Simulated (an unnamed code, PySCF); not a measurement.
# What r²SCAN and CCSD(T) cost for C7H7OP

C7H7OP (SMILES CC(=O)c1cccpc1) has 16 atoms, and is taken here as neutral and with spin multiplicity 1. A run at the CCSD(T)/def2-SVP level (165 basis functions) finished in 2.2 min in the unnamed code, on 2 threads of an Arm Neoverse V2.

Neighbour distances: C–P 1.75 Å, C–O 1.21 Å, C–C 1.40 to 1.52 Å, C–H 1.09 to 1.10 Å. Single points, computed with the unnamed code. Each one ran with 2 threads of an Arm Neoverse V2.
- MP2 (def2-TZVPP, 388 functions; 13 frozen orbitals): 35 s; energy −686.36326 hartree, correlation energy −1.48673 hartree
- CCSD(T) (def2-SVP, 165 functions; 13 frozen orbitals): 2.2 min; energy −685.69699 hartree, correlation energy −1.32280 hartree

No cost ratio is given, since the runs differ in settings.

Another geometry was used too. Neighbour distances: C–P 1.73 to 1.74 Å, C–O 1.21 Å, C–C 1.38 to 1.51 Å, C–H 1.08 to 1.09 Å. NMR calculation with field gradients, run with PySCF 2.14.0 (with in-house routines). Settings: pcSseg-1 (195 functions); density fitting; PBE0. Result: mean C shielding 46.4 ppm, mean H shielding 25.31 ppm, HOMO–LUMO gap 5.32 eV.

Another geometry was used too. Neighbour distances: C–P 1.73 Å, C–O 1.21 Å, C–C 1.38 to 1.51 Å, C–H 1.08 to 1.09 Å. Single point, computed with the unnamed code. Settings: def2-SVP (165 functions); no search from other starts. r²SCAN-D4 took 5.4 s on 2 threads of an Arm Neoverse V2. Result: energy −686.94527 hartree.

The CCSD(T)/def2-SVP run was launched with `dft run input.yaml --threads 2 --pin off --max-ram 5220MiB --events-out events.jsonl --progress --plain --runs-dir runs`.

Times are wall-clock times, each measured once on a host shared with other jobs, which makes it rough. The unnamed code was a development build of December 2026, and later builds may differ in speed. Unless noted, its times include a search for a lower state from other starts. The results hold for the settings shown, and need not be converged.
